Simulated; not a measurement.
# The cost of calculations on RbTi3AlO8

The system is a periodic cell of composition RbTi3AlO8. A run at the r²SCAN level (13 atoms, 7×3×3 k mesh) took 79 s, on 1 thread of an Arm Neoverse V2. Every run below took under five minutes.

Cell: 13 atoms, space group P1, edges of 2.984, 7.318 and 7.332 Å, angles of 87.7°, 78.4° and 78.3°, 11.81 Å³ per atom. Single points with forces, stress, populations and field gradients, computed with an electronic-structure code. Settings: a 7×3×3 k mesh; no spin polarisation. Hardware for each run: 1 thread of an Arm Neoverse V2.

| Method | Basis | Gap (eV) | Pressure (GPa) | Largest force (eV/Å) | Wall time | Notes |
| --- | --- | --- | --- | --- | --- | --- |
| PBE | PAW, 420 eV | 2.66 | −0.4 | 0.144 | 46 s | also fields on a grid |
| r²SCAN | PAW, 500 eV | 3.02 | −5.1 | 0.305 | 79 s |  |

No ratio is drawn from the two times, since the runs differ in settings.

The r²SCAN run was launched with `dft run input.yaml --threads 1 --pin off --max-ram 2560MiB --backend cpu --events-out ev --progress --plain --runs-dir out`.

Each time is the wall time of a single run on a shared host, where other jobs can slow it. The program was a development build of December 2026, and later builds may differ in speed. Gaps are read on the k mesh, which can miss the band edges. The results hold for the settings shown, and need not be converged.
